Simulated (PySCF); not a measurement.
# C6H6N: results and run times by method

C6H6N (SMILES [CH2-]c1cccnc1) has 13 atoms, and is taken here with a charge of −1 and with spin multiplicity 1. An NMR calculation at the PBE0/pcSseg-1 level (149 basis functions) took 17 s in PySCF, on 1 thread of an Intel Xeon Platinum 8175M (Skylake). Every run below took under a minute.

Neighbour distances: C–N 1.32 to 1.35 Å, C–C 1.38 to 1.45 Å, C–H 1.09 to 1.10 Å. NMR calculation, computed with PySCF 2.14.0 (with in-house routines). Settings: pcSseg-1 (149 functions); density fitting. PBE0 took 17 s on 1 thread of an Intel Xeon Platinum 8175M (Skylake). Result: mean C shielding 68.3 ppm, mean H shielding 26.89 ppm, HOMO–LUMO gap 3.86 eV.

The geometry is the same as above. Single point, run with PySCF 2.14.0 (with in-house routines). Settings: ma-def2-TZVP (281 functions); density fitting; continuum solvent, chloroform. ωB97X-D3(BJ) took 25 s on 1 thread of an Intel Xeon Platinum 8175M (Skylake). Result: energy −287.27990 hartree, HOMO–LUMO gap 6.63 eV.

Times are wall-clock times, each measured once on a shared host, where other jobs can slow it. Results belong to these settings; their convergence is not shown here.
